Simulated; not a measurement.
# The cost of calculations on C2H7BClN

C2H7BClN (SMILES CC(Cl)BN) has 12 atoms, and is taken here as neutral and with spin multiplicity 1. A run at the CCSD(T)/def2-TZVPP level (264 basis functions) took 2.7 min, on 4 threads of an Arm Neoverse V1. Every run below took under five minutes.

Neighbour distances include: C–Cl 1.81 Å, C–C 1.51 Å, B–N 1.39 Å, B–C 1.58 Å. Single points, computed with an electronic-structure code. Each run used 4 threads of an Arm Neoverse V1.

| Method | Basis | Energy (hartree) | Correlation energy (hartree) | HOMO–LUMO gap (eV) | Dipole (D) | Wall time | Notes |
| --- | --- | --- | --- | --- | --- | --- | --- |
| PBE-D4 | def2-TZVPP (264 functions) | −619.95075 | – | 5.40 | 2.95 | 2.6 s | also forces |
| r²SCAN-D4 | def2-TZVPP (264 functions) | −620.22727 | – | 5.99 | 3.02 | 4.7 s | also forces |
| PBE0-D4 | def2-TZVPP (264 functions) | −620.01234 | – | 7.79 | – | 2.9 s |  |
| ωB97M-V | def2-TZVPP (264 functions) | −620.25062 | – | 11.97 | 3.00 | 12 s | also forces |
| ωB97X-V | def2-TZVPP (264 functions) | −620.24240 | – | 12.39 | – | 8.0 s |  |
| B2PLYP | def2-TZVPP (264 functions) | −620.07857 | – | – | – | 5.5 s | 9 frozen orbitals |
| MP2 | def2-QZVPP (508 functions) | −619.50938 | −0.91751 | – | – | 26 s | 9 frozen orbitals |
| CCSD(T) | def2-TZVPP (264 functions) | −619.51541 | −0.94386 | – | – | 2.7 min | 9 frozen orbitals |

At the same numerical settings on the same kind of machine, r²SCAN-D4/def2-TZVPP took about 1.8 times as long as PBE-D4/def2-TZVPP, and ωB97M-V/def2-TZVPP about 4.4 times. No ratio to PBE-D4/def2-TZVPP is drawn for the other higher levels, since the runs differ in settings.

The CCSD(T)/def2-TZVPP run was launched with `dft run in.yaml --threads 4 --pin off --events-out ev --progress --plain --max-ram 10444MiB`.

Each time is the wall time of a single run on a host shared with other jobs, which makes it rough. The times of the program are those of a development build of December 2026. Unless noted, its times include a search for a lower state from other starts. The results hold for the settings shown, and need not be converged.
